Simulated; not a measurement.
# Ga2Al: results and run times by method

The system is a crystal of composition Ga2Al. A run at the r²SCAN level (6 atoms, 10×10×4 k mesh) needed 16 s, on 1 thread of an Intel Xeon Gold 6455B (Sapphire Rapids). Every run below took under a minute.

Cell: 6 atoms, space group P4/nmm, edges of 2.911, 2.911 and 12.728 Å, angles of 90°, 17.98 Å³ per atom. Single points with forces and stress, computed with an electronic-structure code. Settings: a 10×10×4 k mesh; no spin polarisation. Each run used 1 thread of an Intel Xeon Gold 6455B (Sapphire Rapids).
- PBE (plane waves to 420 eV with PAW; also bands on a path, DOS, Bader charges and populations): 47 s; no gap, pressure 0.0 GPa, largest force 0.003 eV/Å
- r²SCAN (plane waves to 500 eV with PAW): 16 s; no gap, pressure −3.1 GPa, largest force 0.027 eV/Å

No ratio is drawn from the two times, since the runs differ in settings.

The r²SCAN run was launched with `dft run input.yaml --threads 1 --pin off --max-ram 2560MiB --backend cpu --events-out ev --progress --plain --runs-dir out`.

Times are wall-clock times, each measured once on a shared host, where other jobs can slow it. The program was a development build of December 2026, and later builds may differ in speed. Results belong to these settings; their convergence is not shown here.
